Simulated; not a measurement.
# AlH4OF at 2 levels of theory: results, times and hardware

AlH4OF has 7 atoms, and is taken here as neutral and with spin multiplicity 1. A geometry optimisation at the B3LYP-D4/def2-SVP level (66 basis functions) took 14 s, on 1 thread of an Intel Xeon Platinum 8488C (Sapphire Rapids). Every run below took under a minute.

Neighbour distances at the start: Al–O 1.70 Å, Al–H 1.57 to 1.58 Å, F–H 0.93 Å, O–H 0.96 Å. No bond of normal length joins AlH3O and HF, which come within 1.86 Å. Geometry optimisation, computed with an electronic-structure code. Settings: def2-SVP (66 functions). B3LYP-D4 took 14 s on 1 thread of an Intel Xeon Platinum 8488C (Sapphire Rapids). Result: energy −419.75790 hartree, dipole 1.06 D.

Neighbour distances at the start: Al–O 1.76 Å, Al–H 1.58 Å, F–H 0.93 Å, O–H 0.96 Å. No bond of normal length joins AlH3O and HF, which come within 2.20 Å. Geometry optimisation, run with an electronic-structure code. Settings: def2-SVP (66 functions). r²SCAN-D4 took 56 s on 1 thread of an AMD EPYC 7R43 (Zen 3). Result: energy −419.66215 hartree, dipole 4.30 D.

The B3LYP-D4 run was launched with `dft run input.yaml --threads 1 --pin off --max-ram 2048MiB --backend cpu --events-out ev --progress --plain --runs-dir out`.

Times are wall-clock times, each measured once on a host shared with other jobs, which makes it rough. The program was a development build of December 2026, and later builds may differ in speed. Unless noted, its times include a search for a lower state from other starts. The results hold for the settings shown, and need not be converged.
